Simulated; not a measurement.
# Sr2CuO3 at 3 levels of theory: results, times and hardware

The system is a periodic cell of composition Sr2CuO3. A run at the r²SCAN level (24 atoms, 8×2×4 k mesh) needed 2.6 min, on 8 threads of an Arm Neoverse V1. Every run below took under five minutes.

Cell: 24 atoms, space group Immm, edges of 3.499, 15.656 and 6.875 Å, angles of 73.5°, 75.3° and 90°, 14.50 Å³ per atom. Single points with forces, stress and populations, computed with an electronic-structure code. Settings: an 8×2×4 k mesh; spin-polarised.

| Method | Basis | Gap (eV) | Pressure (GPa) | Largest force (eV/Å) | Wall time | Hardware | Notes |
| --- | --- | --- | --- | --- | --- | --- | --- |
| PBE+U | PAW, 420 eV | 0.84 | 3.9 | 0.585 | 97 s | 8 threads, Arm Neoverse V1 | U = 8 eV on Cu; also fields on a grid |
| PBEsol+U | PAW, 420 eV | 0.68 | −1.2 | 0.412 | 2.5 min | 4 threads, AMD EPYC 7R43 (Zen 3) | U = 8 eV on Cu; also fields on a grid |
| r²SCAN | PAW, 500 eV | 1.12 | −0.3 | 0.083 | 2.6 min | 8 threads, Arm Neoverse V1 |  |

No ratio to PBE+U is drawn for r²SCAN, since the runs differ in settings.

The r²SCAN run was launched with `dft run input.yaml --threads 8 --pin off --max-ram 16384MiB --backend cpu --events-out ev --progress --plain --runs-dir out`.

Each time is the wall time of a single run on a shared host, where other jobs can slow it. The program was a development build of December 2026, and later builds may differ in speed. With spin, its times can include a search for a lower state. Gaps are read on the k mesh, which can miss the band edges. Some runs may not have reached the lowest state. The results hold for the settings shown, and need not be converged.
